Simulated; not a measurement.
# How long does CCSD(T) take for CH6BClOSn?

CH6BClOSn has 11 atoms, and is taken here as neutral and with spin multiplicity 1. A run at the CCSD(T)/def2-TZVPP level (269 basis functions) took 6.9 min, on 4 threads of an Arm Neoverse V1.

Neighbour distances include: Sn–Cl 2.74 Å, Sn–O 1.96 Å, Sn–C 2.15 Å, B–Sn 2.27 Å. Single points, computed with an electronic-structure code. Settings: core potential. Hardware for each run: 4 threads of an Arm Neoverse V1.

| Method | Basis | Energy (hartree) | Correlation energy (hartree) | HOMO–LUMO gap (eV) | Dipole (D) | Wall time | Notes |
| --- | --- | --- | --- | --- | --- | --- | --- |
| PBE-D4 | def2-TZVPP (269 functions) | −816.04878 | – | 3.59 | 3.69 | 3.4 s | also forces |
| r²SCAN-D4 | def2-TZVPP (269 functions) | −816.38469 | – | 3.94 | 3.75 | 7.0 s | also forces |
| PBE0-D4 | def2-TZVPP (269 functions) | −816.10388 | – | 5.29 | – | 4.4 s |  |
| ωB97M-V | def2-TZVPP (269 functions) | −816.27089 | – | 9.03 | 3.87 | 16 s | also forces |
| ωB97X-V | def2-TZVPP (269 functions) | −816.27748 | – | 9.29 | – | 11 s |  |
| B2PLYP | def2-TZVPP (269 functions) | −815.95491 | – | – | – | 8.5 s | 12 frozen orbitals |
| MP2 | def2-QZVPP (503 functions) | −815.21230 | −1.33198 | – | – | 31 s | 12 frozen orbitals |
| CCSD(T) | def2-TZVPP (269 functions) | −814.99215 | −1.13395 | – | – | 6.9 min | 12 frozen orbitals |

On like hardware and at like settings, r²SCAN-D4/def2-TZVPP took about 2.1 times as long as PBE-D4/def2-TZVPP, and ωB97M-V/def2-TZVPP about 4.8 times. No ratio to PBE-D4/def2-TZVPP is drawn for the other higher levels, since the runs differ in settings.

The CCSD(T)/def2-TZVPP run was launched with `dft run in.yaml --threads 4 --pin off --events-out ev --progress --plain --max-ram 10444MiB`.

Each time is the wall time of a single run on a shared host, where other jobs can slow it. The program was a development build of December 2026, and later builds may differ in speed. Unless noted, its times include a search for a lower state from other starts. The results hold for the settings shown, and need not be converged.
